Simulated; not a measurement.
Timings for C21H15O6Rh: PBE, B3LYP and more

C21H15O6Rh has 43 atoms, and is taken here with a charge of −1 and with spin multiplicity 2. A run at the B3LYP-D4/def2-TZVP level (967 basis functions) took 34 s, on one NVIDIA H100 GPU and 2 threads of an AMD EPYC 7R13 (Zen 3), building on an earlier run.

Neighbour distances: Rh–O 2.00 to 2.01 Å, C–O 1.29 Å, C–C 1.39 to 1.47 Å, C–H 1.09 to 1.10 Å. Single points, computed with an electronic-structure code. Settings: unrestricted; density fitting; core potential. Each run used one NVIDIA H100 GPU and 2 threads of an AMD EPYC 7R13 (Zen 3).

Method      Basis                        Energy (hartree)  Wall time  Notes
BLYP-D4     def2-TZVP (967 functions)    −1371.50703       26 s       no search from other starts; started from an earlier run
PBE-D4      def2-TZVP (967 functions)    −1370.37934       21 s       no search from other starts; started from an earlier run
r²SCAN-D4   def2-TZVP (967 functions)    −1371.16150       80 s       no search from other starts; started from an earlier run
HF          def2-TZVPP (1103 functions)  −1363.33369       5.0 min
B3LYP-D4    def2-TZVP (967 functions)    −1371.87618       34 s       no search from other starts; started from an earlier run
PBE0-D4     def2-TZVP (967 functions)    −1370.32087       71 s       no search from other starts
r²SCAN0-D4  def2-TZVP (967 functions)    −1370.88185       2.6 min    no search from other starts; started from an earlier run

No ratio to PBE-D4/def2-TZVP is drawn for the higher levels, because of different settings or a start from an earlier run. The highest filled level lies above zero in at least one run, where the extra charge is then held only by the finite basis. ⟨S²⟩ of the unrestricted determinant reaches 2.85, against 0.75 for a pure spin state.

The B3LYP-D4/def2-TZVP run was launched with:
    dft run in.yaml --threads 2 --pin off --events-out ev --progress --plain --max-ram 22528MiB --backend cuda --devices 0, --max-vram 18GiB

Times are wall-clock times, each measured once on a host shared with other jobs, which makes it rough. Other jobs may have used the GPU too. The program was a development build of December 2026, and later builds may differ in speed. Unless noted, its times include a search for a lower state from other starts. Results belong to these settings; their convergence is not shown here.
